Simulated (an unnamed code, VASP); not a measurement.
# TlAlO2: results and run times by method

The system is a crystal of composition TlAlO2. A run at the HSE06 level (8 atoms, 4×4×4 k mesh) needed 68 s in the unnamed code, on 4 threads of an Arm Neoverse V1.

Cell: 8 atoms, space group Fd-3m, edges of 5.654 Å, angles of 60°, 15.98 Å³ per atom. Single points with forces and stress, computed with the unnamed code. Settings: no spin polarisation.

| Method | Basis | k mesh | Gap (eV) | Pressure (GPa) | Wall time | Hardware | Notes |
| --- | --- | --- | --- | --- | --- | --- | --- |
| PBE | PAW, 420 eV | 6×6×6 | 2.27 | 3.4 | 2.7 s | 4 threads, Arm Neoverse V1 | also bands on a path |
| r²SCAN | PAW, 500 eV | 4×4×4 | 2.83 | 0.0 | 4.2 s | 2 threads, Arm Neoverse V1 |  |
| HSE06 | PAW, 420 eV | 4×4×4 | 3.65 | 0.6 | 68 s | 4 threads, Arm Neoverse V1 | also bands on a path |
| PBE0 | PAW, 420 eV | 4×4×4 | 4.36 | 0.5 | 67 s | 4 threads, Arm Neoverse V1 | also bands on a path |

No ratio to PBE is drawn for r²SCAN, HSE06 or PBE0, since the runs differ in hardware or settings.

Starting cell: 8 atoms, space group Fd-3m, edges of 5.656 Å, angles of 60°, 15.99 Å³ per atom. Relaxation of cell and atoms, run with VASP 6.6.1. Settings: plane waves to 660 eV with PAW (Al, O, Tl_d); a 6×6×6 k mesh; no spin polarisation. r²SCAN+rVV10 result: relaxed volume 15.83 Å³/atom, gap 2.64 eV.

r²SCAN+rVV10 includes a first relaxation with PBE.

The HSE06 run was launched with `dft run input.yaml --threads 4 --pin off --max-ram 5529MiB --backend cpu --events-out ev --progress --plain --runs-dir out`.

Each time is the wall time of a single run on a shared host, where other jobs can slow it. The times of the unnamed code are those of a development build of December 2026. Gaps are read on the k mesh, which can miss the band edges. The results hold for the settings shown, and need not be converged.
